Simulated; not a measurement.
Timings for In2PF3: PBE, CCSD(T) and more

In2PF3 has 6 atoms, and is taken here with a charge of +1 and with spin multiplicity 2. A run at the CCSD(T)/def2-SVP level (112 basis functions) took 54 s, on 4 threads of an Arm Neoverse V2, building on an earlier run.

Neighbour distances: In–In 3.09 Å, In–P 2.41 Å, In–F 1.94 to 2.16 Å. Single points, run with an electronic-structure code. Settings: unrestricted; no search from other starts; core potential. Hardware for each run: 4 threads of an Arm Neoverse V2.

Method   Basis                      Energy (hartree)  Correlation energy (hartree)  Wall time  Notes
PBE-D4   def2-TZVP (230 functions)  −1020.71217       –                             4.6 s      started from an earlier run
PBE0-D4  def2-TZVP (230 functions)  −1020.71839       –                             11 s
ωB97X-V  def2-TZVP (230 functions)  −1020.92291       –                             20 s       started from an earlier run
CCSD(T)  def2-SVP (112 functions)   −1017.80436       −0.84941                      54 s       16 frozen orbitals; started from an earlier run

No ratio to PBE-D4/def2-TZVP is drawn for PBE0-D4/def2-TZVP, ωB97X-V/def2-TZVP or CCSD(T)/def2-SVP, because of different settings or a start from an earlier run.

The CCSD(T)/def2-SVP run was launched with:
    dft run in.yaml --threads 4 --pin off --events-out ev --progress --plain --max-ram 4787MiB

Each time is the wall time of a single run on a shared host, where other jobs can slow it. The times of the program are those of a development build of December 2026. Results belong to these settings; their convergence is not shown here.
